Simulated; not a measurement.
# CuBSiHO: results and run times by method

CuBSiHO (SMILES [O-][B]1[SiH+][Cu-]1) has 5 atoms, and is taken here with a charge of −1 and with spin multiplicity 3, which need not be its ground state. A run at the PBE0/def2-TZVPD level (177 basis functions) finished in 14 s, on 2 threads of an Intel Xeon Platinum 8375C (Ice Lake). Every run below took under a minute.

Neighbour distances include: Cu–Si 2.21 Å, Cu–B 2.28 Å, B–Si 2.03 Å, B–O 1.24 Å. Single point, computed with an electronic-structure code. Settings: def2-TZVPD (177 functions); unrestricted. PBE0 took 14 s on 2 threads of an Intel Xeon Platinum 8375C (Ice Lake). Result: energy −2030.28717 hartree.

Neighbour distances include: Cu–Si 2.21 Å, Cu–B 2.28 Å, B–Si 2.03 Å, B–O 1.24 Å. Single point, computed with an electronic-structure code. Settings: def2-SVPD (109 functions); unrestricted; no search from other starts. r²SCAN-D4 took 4.5 s on 2 threads of an Intel Xeon Platinum 8375C (Ice Lake). Result: energy −2030.24025 hartree.

The highest filled level lies above zero in at least one run, where the extra charge is then held only by the finite basis.

The PBE0/def2-TZVPD run was launched with `dft run input.yaml --threads 2 --pin off --max-ram 4350MiB --events-out events.jsonl --progress --plain --runs-dir runs`.

Each time is the wall time of a single run on a shared host, where other jobs can slow it. The times of the program are those of a development build of December 2026. Unless noted, its times include a search for a lower state from other starts. The results hold for the settings shown, and need not be converged.
